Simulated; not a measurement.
# B3H6: results and run times by method

B3H6 has 9 atoms, and is taken here as neutral and with spin multiplicity 2. A run at the CCSD(T)/def2-TZVPD level (165 basis functions) took 39 s, on 4 threads of an Arm Neoverse V1, building on an earlier run. Every run below took under a minute.

Neighbour distances: B–B 1.61 to 1.74 Å, B–H 1.19 to 1.25 Å. Single points, computed with an electronic-structure code. Settings: unrestricted; started from an earlier run. Hardware for each run: 4 threads of an Arm Neoverse V1.

| Method | Basis | Energy (hartree) | Correlation energy (hartree) | Wall time | Notes |
| --- | --- | --- | --- | --- | --- |
| PBE-D4 | def2-TZVP (129 functions) | −77.94791 | – | 1.1 s | no search from other starts |
| revPBE-D4 | def2-TZVP (129 functions) | −78.08031 | – | 1.1 s | no search from other starts |
| B97M-V | def2-TZVP (129 functions) | −78.11830 | – | 4.1 s | no search from other starts |
| r²SCAN-D4 | def2-TZVP (129 functions) | −78.03075 | – | 2.2 s | no search from other starts |
| HF | def2-TZVP (129 functions) | −77.44754 | – | 0.45 s | no search from other starts |
| PBE0-D4 | def2-TZVP (129 functions) | −77.97158 | – | 2.1 s |  |
| r²SCANh-D4 | def2-TZVP (129 functions) | −78.02904 | – | 2.4 s | no search from other starts |
| ωB97X-V | def2-TZVP (129 functions) | −78.05882 | – | 3.8 s | no search from other starts |
| PBE-QIDH | def2-TZVP (129 functions) | −77.94216 | – | 5.5 s | 3 frozen orbitals; no search from other starts; also forces |
| MP2 | def2-TZVP (129 functions) | −77.78038 | −0.33284 | 0.65 s | 3 frozen orbitals; no search from other starts |
| RPA@PBE | def2-TZVP (129 functions) | −78.05749 | −0.63952 | 1.7 s | 3 frozen orbitals; no search from other starts |
| CCSD(T) | def2-TZVPD (165 functions) | −77.84316 | −0.39548 | 39 s | 3 frozen orbitals; no search from other starts |

No ratio to PBE-D4/def2-TZVP is drawn for the higher levels, because of different settings or a start from an earlier run.

The CCSD(T)/def2-TZVPD run was launched with `dft run in.yaml --threads 4 --pin off --events-out ev --progress --plain --max-ram 3916MiB`.

Each time is the wall time of a single run on a shared host, where other jobs can slow it. The times of the program are those of a development build of December 2026. Unless noted, its times include a search for a lower state from other starts. Results belong to these settings; their convergence is not shown here.
